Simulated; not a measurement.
# C4H2F8 at 11 levels of theory: results, times and hardware

C4H2F8 (SMILES FC(F)C(F)(C(F)F)C(F)(F)F) has 14 atoms, and is taken here as neutral and with spin multiplicity 1. A run at the CCSD(T)/def2-TZVPP level (400 basis functions) finished in 38 s, on one NVIDIA H100 GPU and 4 threads of an AMD EPYC 7R13 (Zen 3). Every run below took under a minute.

Neighbour distances: C–F 1.32 to 1.36 Å, C–C 1.54 Å, C–H 1.09 Å. Single points, computed with an electronic-structure code. Each run used one NVIDIA H100 GPU and 4 threads of an AMD EPYC 7R13 (Zen 3).

| Method | Basis | Energy (hartree) | Correlation energy (hartree) | HOMO–LUMO gap (eV) | Dipole (D) | Wall time | Notes |
| --- | --- | --- | --- | --- | --- | --- | --- |
| LDA | def2-TZVPP (400 functions) | −946.37543 | – | 7.55 | – | 3.6 s |  |
| revPBE-D4 | def2-TZVPP (400 functions) | −952.49856 | – | 7.78 | – | 3.4 s |  |
| B97M-V | def2-TZVPP (400 functions) | −952.50455 | – | 8.70 | – | 5.5 s |  |
| r²SCAN-D4 | def2-TZVPP (400 functions) | −952.38695 | – | 8.48 | 1.25 | 4.3 s | also forces |
| HSE06-D4 | def2-TZVPP (400 functions) | −951.82504 | – | 9.91 | – | 2.7 s |  |
| PBE0-D4 | def2-TZVPP (400 functions) | −951.86497 | – | 10.71 | – | 3.2 s |  |
| r²SCANh-D4 | def2-TZVPP (400 functions) | −952.33477 | – | 9.57 | – | 4.2 s |  |
| B2PLYP | def2-TZVPP (400 functions) | −952.23423 | – | – | – | 4.1 s | 12 frozen orbitals |
| MP2 | def2-QZVPP (744 functions) | −951.44186 | −2.84822 | – | – | 5.5 s | 12 frozen orbitals |
| RPA@PBE | def2-TZVPP (400 functions) | −952.32081 | −3.92263 | – | – | 4.5 s | 12 frozen orbitals |
| CCSD(T) | def2-TZVPP (400 functions) | −951.27126 | −2.71760 | – | – | 38 s | 12 frozen orbitals |

No ratio to LDA/def2-TZVPP is drawn for the higher levels, because of different settings or a GPU on a shared host.

The CCSD(T)/def2-TZVPP run was launched with `dft run in.yaml --threads 4 --pin off --events-out ev --progress --plain --max-ram 46080MiB --backend cuda --devices 0, --max-vram 37GiB`.

Times are wall-clock times, each measured once on a shared host, where other jobs can slow it. Other jobs may have used the GPU too. The times of the program are those of a development build of December 2026. Unless noted, its times include a search for a lower state from other starts. The results hold for the settings shown, and need not be converged.
